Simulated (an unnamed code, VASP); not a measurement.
# How long does r²SCAN take for ZrPbI6?

The system is a crystal of composition ZrPbI6. A relaxation of cell and atoms at the r²SCAN+rVV10 level (8 atoms, 4×4×4 k mesh) took 90 s in the unnamed code, on 4 threads of an Arm Neoverse V1.

Starting cell: 8 atoms, space group R-3, edges of 7.935 Å, angles of 55.3°, 39.37 Å³ per atom. Relaxation of cell and atoms, run with the unnamed code. Further output: fields on a grid. Settings: plane waves to 500 eV with PAW; a 4×4×4 k mesh; no spin polarisation. r²SCAN+rVV10 took 90 s on 4 threads of an Arm Neoverse V1. Result: relaxed volume 40.30 Å³/atom, gap 1.62 eV.

The cell is the same as at the start above. Single point with forces and stress, run with VASP 6.6.1. Settings: plane waves to 520 eV with PAW (I, Pb_d, Zr_sv); a 4×4×4 k mesh; no spin polarisation; PBEsol. Result: gap 1.25 eV, pressure 0.0 GPa.

The r²SCAN+rVV10 run was launched with `dft run input.yaml --threads 4 --pin off --max-ram 4608MiB --backend cpu --events-out ev --progress --plain --runs-dir out`.

Times are wall-clock times, each measured once on a host shared with other jobs, which makes it rough. The times of the unnamed code are those of a development build of December 2026. Gaps are read on the k mesh, which can miss the band edges. The results hold for the settings shown, and need not be converged.
